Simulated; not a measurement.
# Mg3Cr at 2 levels of theory: results, times and hardware

The system is a crystal of composition Mg3Cr. A run at the r²SCAN level (4 atoms, 10×10×10 k mesh) took 14 s, on 1 thread of an Arm Neoverse V2.

Cell: 4 atoms, space group Fm-3m, edges of 4.859 Å, angles of 60°, 20.28 Å³ per atom. Single points with forces and stress, run with an electronic-structure code. Settings: a 10×10×10 k mesh; no spin polarisation. Each run used 1 thread of an Arm Neoverse V2.
- PBE (plane waves to 420 eV with PAW): 4.0 s; no gap, pressure −4.5 GPa
- r²SCAN (plane waves to 500 eV with PAW): 14 s; no gap, pressure −4.9 GPa

No cost ratio is given, since the runs differ in settings.

The r²SCAN run was launched with `dft run input.yaml --threads 1 --pin off --max-ram 2560MiB --backend cpu --events-out ev --progress --plain --runs-dir out`.

Times are wall-clock times, each measured once on a host shared with other jobs, which makes it rough. The program was a development build of December 2026, and later builds may differ in speed. Results belong to these settings; their convergence is not shown here.
